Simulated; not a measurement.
C2H9AlOSi: results and run times by method

C2H9AlOSi has 14 atoms, and is taken here with a charge of +1 and with spin multiplicity 2. A run at the RPA@PBE/cc-pVTZ-DK level (284 basis functions) took 26 s, on 4 threads of an AMD EPYC 7B13 (Zen 3). Every run below took under a minute.

Neighbour distances include: Si–O 1.62 Å, Al–O 1.69 Å, Al–C 1.95 Å, C–C 1.53 Å. Single point with forces, computed with an electronic-structure code. Settings: aug-cc-pVDZ (204 functions); unrestricted; no search from other starts; density fitting. MP2 (13 frozen orbitals) took 6.0 s on 4 threads of an AMD EPYC 7B13 (Zen 3). Result: energy −687.10171 hartree, correlation energy −0.64458 hartree.

Another geometry was used too. Neighbour distances include: Si–O 1.56 Å, Al–O 1.62 Å, Al–C 1.87 Å, C–C 1.47 Å. The geometry need not be a minimum. Single point, run with an electronic-structure code. Settings: cc-pVTZ-DK (284 functions); restricted open-shell; scalar-relativistic. RPA@PBE (13 frozen orbitals) took 26 s on 4 threads of an AMD EPYC 7B13 (Zen 3). Result: energy −688.91821 hartree, correlation energy −1.37345 hartree.

The RPA@PBE/cc-pVTZ-DK run was launched with:
    dft run in.yaml --threads 4 --pin off --events-out ev --progress --plain --max-ram 10444MiB

Times are wall-clock times, each measured once on a shared host, where other jobs can slow it. The program was a development build of December 2026, and later builds may differ in speed. Unless noted, its times include a search for a lower state from other starts. The results hold for the settings shown, and need not be converged.
